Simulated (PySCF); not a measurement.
# CH10BNOSi at 5 levels of theory: results, times and hardware

CH10BNOSi (SMILES [BH3-][NH2+]CO[SiH3]) has 15 atoms, and is taken here as neutral and with spin multiplicity 1. An NMR calculation at the B3LYP/pcSseg-1 level (142 basis functions) finished in 12 s in PySCF, on 1 thread of an Arm Neoverse V1. Every run below took under a minute.

Neighbour distances include: Si–O 1.68 Å, C–O 1.39 Å, C–N 1.46 Å, B–N 1.63 Å. NMR calculations, run with PySCF 2.14.0 (with in-house routines). Settings: pcSseg-1 (142 functions); density fitting. Each one ran with 1 thread of an Arm Neoverse V1.
- KT2: 19 s; mean C shielding 102.1 ppm, mean H shielding 27.59 ppm, HOMO–LUMO gap 5.27 eV
- PBE: 18 s; mean C shielding 97.8 ppm, mean H shielding 27.59 ppm, HOMO–LUMO gap 5.31 eV
- B3LYP: 12 s; mean C shielding 98.9 ppm, mean H shielding 27.91 ppm, HOMO–LUMO gap 7.18 eV
- PBE0: 12 s; mean C shielding 105.7 ppm, mean H shielding 27.78 ppm, HOMO–LUMO gap 7.58 eV
- WP04: 12 s; mean C shielding 92.7 ppm, mean H shielding 28.41 ppm, HOMO–LUMO gap 7.15 eV

At the same numerical settings on the same kind of machine, PBE0 took about 0.63 times as long as PBE. A ratio under one can come from fewer iterations or a quieter host.

Each time is the wall time of a single run on a host shared with other jobs, which makes it rough. The results hold for the settings shown, and need not be converged.
